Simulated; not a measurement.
Timings for C2H5NO: LDA, CCSD(T) and more

C2H5NO (SMILES C=NCO) has 9 atoms, and is taken here as neutral and with spin multiplicity 1. A run at the CCSD(T)/def2-TZVPP level (194 basis functions) finished in 67 s, on 2 threads of an Arm Neoverse V1.

Neighbour distances: C–O 1.40 Å, C–N 1.26 to 1.44 Å, O–H 0.96 Å, C–H 1.09 to 1.10 Å. Single points, computed with an electronic-structure code. Hardware for each run: 2 threads of an Arm Neoverse V1.

Method     Basis                       Energy (hartree)  Correlation energy (hartree)  HOMO–LUMO gap (eV)  Dipole (D)  Wall time  Notes
LDA        def2-TZVPP (194 functions)  −207.52106        –                             4.32                –           1.1 s
revPBE-D4  def2-TZVPP (194 functions)  −209.20050        –                             4.53                –           1.9 s
B97M-V     def2-TZVPP (194 functions)  −209.21107        –                             5.30                –           9.0 s
r²SCAN-D4  def2-TZVPP (194 functions)  −209.12750        –                             5.02                1.61        4.2 s      also forces
HSE06-D4   def2-TZVPP (194 functions)  −208.99677        –                             6.31                –           2.6 s
LC-ωPBE    def2-TZVPP (194 functions)  −209.11274        –                             12.33               –           2.3 s
PBE0-D4    def2-TZVPP (194 functions)  −209.00780        –                             7.10                –           2.6 s
B2PLYP     def2-TZVPP (194 functions)  −209.08197        –                             –                   –           4.4 s      4 frozen orbitals
MP2        def2-QZVPP (378 functions)  −208.84674        −0.82813                      –                   –           19 s       4 frozen orbitals
RPA@PBE    def2-TZVPP (194 functions)  −209.19862        −1.23285                      –                   –           4.5 s      4 frozen orbitals
CCSD(T)    def2-TZVPP (194 functions)  −208.84001        −0.83126                      –                   –           67 s       4 frozen orbitals

At the same numerical settings on the same kind of machine, B2PLYP/def2-TZVPP took about 3.8 times as long as LDA/def2-TZVPP, RPA@PBE/def2-TZVPP about 3.9 times and CCSD(T)/def2-TZVPP about 58 times. No ratio to LDA/def2-TZVPP is drawn for r²SCAN-D4/def2-TZVPP or MP2/def2-QZVPP, since the runs differ in settings.

The CCSD(T)/def2-TZVPP run was launched with:
    dft run in.yaml --threads 2 --pin off --events-out ev --progress --plain --max-ram 4352MiB

Times are wall-clock times, each measured once on a shared host, where other jobs can slow it. The times of the program are those of a development build of December 2026. Unless noted, its times include a search for a lower state from other starts. The results hold for the settings shown, and need not be converged.
